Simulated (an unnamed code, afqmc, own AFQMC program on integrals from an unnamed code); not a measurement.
# Timings for ZrSiH3OI2: PBE, CCSD(T) and more

ZrSiH3OI2 has 8 atoms, and is taken here as neutral and with spin multiplicity 2. A run at the CCSD(T)/def2-TZVPP level (271 basis functions) took 30 s in the unnamed code, on one NVIDIA H100 GPU and 1 thread of an AMD EPYC 7R13 (Zen 3).

Neighbour distances: Zr–I 2.72 Å, Zr–O 1.90 Å, Si–O 1.68 Å, Si–H 1.49 Å. Single points, run with the unnamed code. Settings: unrestricted; core potential. Hardware for each run: one NVIDIA H100 GPU and 1 thread of an AMD EPYC 7R13 (Zen 3).

| Method | Basis | Energy (hartree) | Correlation energy (hartree) | Wall time | Notes |
| --- | --- | --- | --- | --- | --- |
| PBE | def2-TZVP (226 functions) | −1009.00641 | – | 3.6 s |  |
| r²SCAN | def2-TZVP (226 functions) | −1009.45365 | – | 5.0 s |  |
| B3LYP | def2-TZVP (226 functions) | −1009.48839 | – | 3.7 s |  |
| PBE0 | def2-TZVP (226 functions) | −1009.06534 | – | 4.2 s |  |
| ωB97M-V | def2-TZVP (226 functions) | −1009.08951 | – | 11 s |  |
| B2PLYP | def2-TZVP (226 functions) | −1008.37979 | – | 4.2 s | 28 frozen orbitals |
| MP2 | def2-QZVPP (462 functions) | −1006.52185 | −0.79257 | 13 s | 28 frozen orbitals |
| CCSD(T) | def2-TZVPP (271 functions) | −1006.51091 | −0.80020 | 30 s | 28 frozen orbitals |

No ratio to PBE/def2-TZVP is drawn for the higher levels, because of different settings or searches for a lower state.

The geometry is the same as above. Single point, computed with afqmc (an in-house AFQMC program). Settings: def2-SVP (130 functions); unrestricted; 31 correlated electrons; integrals made beforehand. AFQMC/CISD (phaseless, with the CISD trial state; statistical error 0.50 millihartree) result: energy −1006.08759 hartree.

The CCSD(T)/def2-TZVPP run was launched with `dft run in.yaml --threads 1 --pin off --events-out ev --progress --plain --max-ram 16896MiB --backend cuda --devices 0, --max-vram 18GiB`.

Each time is the wall time of a single run on a host shared with other jobs, which makes it rough. Other jobs may have used the GPU too. The times of the unnamed code are those of a development build of December 2026. Unless noted, its times include a search for a lower state from other starts. The results hold for the settings shown, and need not be converged.
